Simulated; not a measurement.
# How long does CCSD(T) take for BNHOF?

BNHOF (SMILES FB1NO1) has 5 atoms, and is taken here as neutral and with spin multiplicity 1. A run at the CCSD(T)/def2-TZVPP level (138 basis functions) took 17 s, on 2 threads of an Arm Neoverse V1. Every run below took under a minute.

Neighbour distances include: N–O 1.60 Å, B–F 1.30 Å, B–O 1.32 Å, B–N 1.42 Å. Single points, run with an electronic-structure code. Hardware for each run: 2 threads of an Arm Neoverse V1.
- PBE0 (def2-TZVPD, 163 functions; also forces): 2.3 s; energy −255.12501 hartree, HOMO–LUMO gap 7.39 eV, dipole 1.76 D
- CCSD(T) (def2-TZVPP, 138 functions; 4 frozen orbitals): 17 s; energy −254.95186 hartree, correlation energy −0.81551 hartree

No ratio is drawn from the two times, since the runs differ in settings.

Another geometry was used too. Neighbour distances include: N–O 1.51 Å, B–F 1.30 Å, B–O 1.32 Å, B–N 1.40 Å. Single point, computed with an electronic-structure code. Settings: def2-SVP (61 functions); no search from other starts. r²SCAN-D4 took 0.78 s on 2 threads of an Arm Neoverse V1. Result: energy −254.95844 hartree.

The CCSD(T)/def2-TZVPP run was launched with `dft run input.yaml --threads 2 --pin off --max-ram 4350MiB --events-out events.jsonl --progress --plain --runs-dir runs`.

Each time is the wall time of a single run on a shared host, where other jobs can slow it. The times of the program are those of a development build of December 2026. Unless noted, its times include a search for a lower state from other starts. Results belong to these settings; their convergence is not shown here.
